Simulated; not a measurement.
# What PBE and CCSD(T) cost for C2H6F3GeN

C2H6F3GeN has 13 atoms, and is taken here with a charge of +1 and with spin multiplicity 2. A run at the CCSD(T)/def2-TZVPP level (318 basis functions) took 2.4 min, on one NVIDIA H100 GPU and 2 threads of an AMD EPYC 7R13 (Zen 3). Every run below took under five minutes.

Neighbour distances: Ge–F 1.71 to 1.72 Å, Ge–N 1.78 Å, C–N 1.45 Å, C–H 1.09 to 1.10 Å. Single points, run with an electronic-structure code. Settings: unrestricted. Hardware for each run: one NVIDIA H100 GPU and 2 threads of an AMD EPYC 7R13 (Zen 3).

| Method | Basis | Energy (hartree) | Correlation energy (hartree) | Wall time | Notes |
| --- | --- | --- | --- | --- | --- |
| PBE-D4 | def2-TZVPP (318 functions) | −2510.31555 | – | 11 s |  |
| r²SCAN-D4 | def2-TZVPP (318 functions) | −2510.87790 | – | 9.0 s |  |
| B3LYP-D4 | def2-TZVPP (318 functions) | −2511.13797 | – | 7.5 s |  |
| PBE0-D4 | def2-TZVPP (318 functions) | −2510.37678 | – | 9.0 s |  |
| ωB97M-V | def2-TZVPP (318 functions) | −2510.82494 | – | 9.5 s |  |
| B2PLYP | def2-TZVPP (318 functions) | −2510.43719 | – | 11 s | 15 frozen orbitals |
| MP2 | def2-QZVPP (611 functions) | −2509.30753 | −1.87255 | 21 s | 15 frozen orbitals |
| CCSD(T) | def2-TZVPP (318 functions) | −2508.95882 | −1.58782 | 2.4 min | 15 frozen orbitals |

No ratio to PBE-D4/def2-TZVPP is drawn for the higher levels, because of different settings or searches for a lower state.

The CCSD(T)/def2-TZVPP run was launched with `dft run in.yaml --threads 2 --pin off --events-out ev --progress --plain --max-ram 32768MiB --backend cuda --devices 0, --max-vram 18GiB`.

Times are wall-clock times, each measured once on a host shared with other jobs, which makes it rough. Other jobs may have used the GPU too. The program was a development build of December 2026, and later builds may differ in speed. Unless noted, its times include a search for a lower state from other starts. Results belong to these settings; their convergence is not shown here.
